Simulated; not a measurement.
# CH4AlMg: results and run times by method

CH4AlMg has 7 atoms, and is taken here as neutral and with spin multiplicity 2. A run at the r²SCAN-D4/def2-SVP level (70 basis functions) finished in 5.4 s, on 1 thread of an Arm Neoverse V1. Every run below took under ten seconds.

Neighbour distances include: Mg–Al 2.70 Å, Al–C 2.02 Å, Mg–C 2.06 Å, Al–H 1.56 to 1.70 Å. Single points, computed with an electronic-structure code. Settings: unrestricted. Each one ran with 1 thread of an Arm Neoverse V1.
- r²SCAN-D4 (def2-SVP, 70 functions; no search from other starts): 5.4 s; energy −482.61748 hartree
- HF (STO-3G, 27 functions): 0.30 s; energy −475.68824 hartree

No cost ratio is given, since the runs differ in settings. ⟨S²⟩ of the unrestricted determinant reaches 1.50, against 0.75 for a pure spin state.

The r²SCAN-D4/def2-SVP run was launched with `dft run input.yaml --threads 1 --pin off --max-ram 2610MiB --events-out events.jsonl --progress --plain --runs-dir runs`.

Each time is the wall time of a single run on a host shared with other jobs, which makes it rough. The times of the program are those of a development build of December 2026. Unless noted, its times include a search for a lower state from other starts. The results hold for the settings shown, and need not be converged.
